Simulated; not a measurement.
What HF and r²SCAN cost for AlSi2H5O

AlSi2H5O (SMILES [AlH][O][SiH+][SiH3]) has 9 atoms, and is taken here with a charge of +1 and with spin multiplicity 2. A run at the r²SCAN-D4/def2-SVP level (93 basis functions) needed 2.3 s, on 2 threads of an Intel Xeon at 2.7 GHz. Every run below took under ten seconds.

Neighbour distances include: Si–Si 2.36 Å, Si–O 1.60 Å, Al–O 1.72 Å, Si–H 1.46 to 1.47 Å. Single points, run with an electronic-structure code. Settings: unrestricted. Each one ran with 2 threads of an Intel Xeon at 2.7 GHz.

Method     Basis                    Energy (hartree)  Wall time  Notes
r²SCAN-D4  def2-SVP (93 functions)  −898.94954        2.3 s      no search from other starts
HF         STO-3G (37 functions)    −886.83073        0.57 s

No ratio is drawn from the two times, since the runs differ in settings. ⟨S²⟩ of the unrestricted determinant reaches 0.92, against 0.75 for a pure spin state.

The r²SCAN-D4/def2-SVP run was launched with:
    dft run input.yaml --threads 2 --pin off --max-ram 4350MiB --events-out events.jsonl --progress --plain --runs-dir runs

Each time is the wall time of a single run on a host shared with other jobs, which makes it rough. The program was a development build of December 2026, and later builds may differ in speed. Unless noted, its times include a search for a lower state from other starts. The results hold for the settings shown, and need not be converged.
